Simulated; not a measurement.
# The cost of calculations on C2H8FNOSi

C2H8FNOSi (SMILES CC[Si](N)(O)F) has 14 atoms, and is taken here as neutral and with spin multiplicity 1. A run at the CCSD(T)/def2-TZVPP level (309 basis functions) finished in 21 s, on one NVIDIA H100 GPU and 2 threads of an AMD EPYC 7R13 (Zen 3).

Neighbour distances include: Si–F 1.60 Å, Si–O 1.64 Å, Si–N 1.71 Å, Si–C 1.85 Å. Single points, run with an electronic-structure code. Each run used one NVIDIA H100 GPU and 2 threads of an AMD EPYC 7R13 (Zen 3).

| Method | Basis | Energy (hartree) | Correlation energy (hartree) | HOMO–LUMO gap (eV) | Dipole (D) | Wall time | Notes |
| --- | --- | --- | --- | --- | --- | --- | --- |
| PBE-D4 | def2-TZVPP (309 functions) | −600.16377 | – | 5.97 | 2.16 | 14 s | also forces |
| r²SCAN-D4 | def2-TZVPP (309 functions) | −600.48532 | – | 7.00 | 2.20 | 17 s | also forces |
| B3LYP-D4 | def2-TZVPP (309 functions) | −600.70897 | – | 7.65 | 2.22 | 18 s | also forces |
| PBE0-D4 | def2-TZVPP (309 functions) | −600.21271 | – | 8.25 | – | 15 s |  |
| ωB97X-V | def2-TZVPP (309 functions) | −600.52058 | – | 12.58 | – | 16 s |  |
| B2PLYP | def2-TZVPP (309 functions) | −600.32727 | – | – | – | 19 s | 10 frozen orbitals |
| MP2 | def2-QZVPP (595 functions) | −599.70092 | −1.26637 | – | – | 18 s | 10 frozen orbitals |
| CCSD(T) | def2-TZVPP (309 functions) | −599.66597 | −1.25605 | – | – | 21 s | 10 frozen orbitals |

No ratio to PBE-D4/def2-TZVPP is drawn for the higher levels, because of different settings or a GPU on a shared host. A busy host probably lengthened these runs.

The CCSD(T)/def2-TZVPP run was launched with `dft run in.yaml --threads 2 --pin off --events-out ev --progress --plain --max-ram 32768MiB --backend cuda --devices 0, --max-vram 18GiB`.

Each time is the wall time of a single run on a shared host, where other jobs can slow it. Other jobs may have used the GPU too. The program was a development build of December 2026, and later builds may differ in speed. Unless noted, its times include a search for a lower state from other starts. Results belong to these settings; their convergence is not shown here.
